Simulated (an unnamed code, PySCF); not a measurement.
Timings for Si4NH11: MP2 and more

Si4NH11 (SMILES [SiH3][SiH2]N([SiH3])[SiH3]) has 16 atoms, and is taken here as neutral and with spin multiplicity 1. A run at the MP2/def2-TZVPP level (353 basis functions) took 38 s in the unnamed code, on 2 threads of an Intel Xeon at 2.5 GHz (Skylake/Cascade Lake).

Neighbour distances: Si–Si 2.37 Å, Si–N 1.77 Å, Si–H 1.49 to 1.50 Å. Single points, run with the unnamed code. Each run used 2 threads of an Intel Xeon at 2.5 GHz (Skylake/Cascade Lake).

Method   Basis                       Energy (hartree)  Correlation energy (hartree)  HOMO–LUMO gap (eV)  Dipole (D)  Wall time  Notes
PBE0     def2-SVPD (204 functions)   −1218.41310       –                             6.67                0.23        23 s       also forces
MP2      def2-TZVPP (353 functions)  −1217.43356       −0.72089                      –                   –           38 s       21 frozen orbitals
CCSD(T)  def2-SVP (141 functions)    −1216.91326       −0.68341                      –                   –           38 s       21 frozen orbitals

No ratio to PBE0/def2-SVPD is drawn for MP2/def2-TZVPP or CCSD(T)/def2-SVP, since the runs differ in settings.

Another geometry was used too. Neighbour distances: Si–Si 2.30 Å, Si–N 1.74 to 1.76 Å, Si–H 1.46 to 1.47 Å. NMR calculations, computed with PySCF 2.14.0 (with in-house routines). Settings: pcSseg-1 (168 functions); density fitting. Hardware for each run: 1 thread of an Arm Neoverse V2.

Method  Mean H shielding (ppm)  HOMO–LUMO gap (eV)
B97-D   27.35                   4.86
PBE0    27.18                   6.74

Neighbour distances: Si–Si 2.30 Å, Si–N 1.74 to 1.76 Å, Si–H 1.46 to 1.47 Å. Single point, run with the unnamed code. Settings: def2-SVP (141 functions); no search from other starts. r²SCAN-D4 took 7.8 s on 2 threads of an Intel Xeon at 2.5 GHz (Skylake/Cascade Lake). Result: energy −1218.82265 hartree, HOMO–LUMO gap 5.28 eV.

The MP2/def2-TZVPP run was launched with:
    dft run input.yaml --threads 2 --pin off --max-ram 5220MiB --events-out events.jsonl --progress --plain --runs-dir runs

Each time is the wall time of a single run on a shared host, where other jobs can slow it. The unnamed code was a development build of December 2026, and later builds may differ in speed. Unless noted, its times include a search for a lower state from other starts. The results hold for the settings shown, and need not be converged.
